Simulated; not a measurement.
# What r²SCAN and PBE0 cost for CH6BFO

CH6BFO has 10 atoms, and is taken here as neutral and with spin multiplicity 1. A geometry optimisation at the PBE0/def2-SVPD level (134 basis functions) needed 58 s, on 4 threads of an Intel Xeon Platinum 8488C (Sapphire Rapids).

Neighbour distances at the start include: B–F 1.33 Å, B–C 1.56 Å, O–H 0.96 to 0.98 Å, C–H 1.10 to 1.11 Å. No bond of normal length joins CH4BF and H2O, which come within 1.87 Å. Geometry optimisation, computed with an electronic-structure code. Settings: def2-SVPD (134 functions). PBE0 took 58 s on 4 threads of an Intel Xeon Platinum 8488C (Sapphire Rapids). Result: energy −241.26643 hartree, dipole 3.70 D.

Neighbour distances at the start include: B–F 1.33 Å, B–C 1.56 Å, O–H 0.97 to 0.99 Å, C–H 1.10 to 1.11 Å. No bond of normal length joins CH4BF and H2O, which come within 1.87 Å. Geometry optimisation, computed with an electronic-structure code. Settings: def2-SVP (86 functions). r²SCAN-D4 took 85 s on 2 threads of an Intel Xeon Platinum 8488C (Sapphire Rapids). Result: energy −241.38449 hartree, dipole 3.71 D.

The PBE0/def2-SVPD run was launched with `dft run input.yaml --threads 4 --pin off --max-ram 5120MiB --backend cpu --events-out ev --progress --plain --runs-dir out`.

Each time is the wall time of a single run on a shared host, where other jobs can slow it. The program was a development build of December 2026, and later builds may differ in speed. Unless noted, its times include a search for a lower state from other starts. Results belong to these settings; their convergence is not shown here.
